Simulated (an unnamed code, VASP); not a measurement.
RuGe2Si4: results and run times by method

The system is a periodic cell of composition RuGe2Si4. A run at the r²SCAN level (7 atoms, 6×6×8 k mesh) took 55 s in the unnamed code, on 1 thread of an Arm Neoverse V2.

Starting cell: 7 atoms, space group P1, edges of 4.144, 5.731 and 5.786 Å, angles of 96.5°, 103.9° and 104.6°, 18.13 Å³ per atom. Relaxation of cell and atoms, run with VASP 6.6.1. Settings: plane waves to 500 eV with PAW (Ge_d, Ru_pv, Si); a 6×4×4 k mesh; no spin polarisation; PBE. Result: relaxed volume 18.16 Å³/atom, no gap.

Another cell: 7 atoms, space group C2/m, edges of 5.734, 5.734 and 4.193 Å, angles of 104.9°, 104.9° and 94.3°, 18.19 Å³ per atom. Single point with forces and stress, computed with the unnamed code. Settings: plane waves to 500 eV with PAW; a 6×6×8 k mesh; no spin polarisation. r²SCAN took 55 s on 1 thread of an Arm Neoverse V2. Result: no gap, pressure −2.5 GPa, largest force 0.112 eV/Å.

The r²SCAN run was launched with:
    dft run input.yaml --threads 1 --pin off --max-ram 2560MiB --backend cpu --events-out ev --progress --plain --runs-dir out

Each time is the wall time of a single run on a host shared with other jobs, which makes it rough. The unnamed code was a development build of December 2026, and later builds may differ in speed. The results hold for the settings shown, and need not be converged.
